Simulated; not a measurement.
How long does CCSD(T) take for AlSiH2OF?

AlSiH2OF has 6 atoms, and is taken here as neutral and with spin multiplicity 1. A run at the CCSD(T)/def2-TZVPP level (174 basis functions) needed 37 s, on 2 threads of an Arm Neoverse V2. Every run below took under a minute.

Neighbour distances include: Si–O 1.64 Å, Al–F 1.64 Å, Al–O 1.68 Å, Si–H 1.54 Å. Single points, run with an electronic-structure code. Settings: def2-TZVPP (174 functions). Hardware for each run: 2 threads of an Arm Neoverse V2.

Method     Energy (hartree)  Correlation energy (hartree)  HOMO–LUMO gap (eV)  Wall time  Notes
PBE-D4     −707.94488        –                             –                   1.9 s
r²SCAN-D4  −708.27274        –                             –                   4.4 s
B3LYP-D4   −708.46280        –                             –                   2.6 s
PBE0-D4    −707.99139        –                             4.22                2.4 s
ωB97M-V    −708.33227        –                             –                   8.0 s
CCSD(T)    −707.25263        −0.70457                      –                   37 s       12 frozen orbitals

On like hardware and at like settings, r²SCAN-D4 took about 2.4 times as long as PBE-D4, ωB97M-V about 4.3 times and CCSD(T) about 20 times.

The CCSD(T) run was launched with:
    dft run in.yaml --threads 2 --pin off --events-out ev --progress --plain --max-ram 4352MiB

Times are wall-clock times, each measured once on a shared host, where other jobs can slow it. The times of the program are those of a development build of December 2026. Unless noted, its times include a search for a lower state from other starts. Results belong to these settings; their convergence is not shown here.
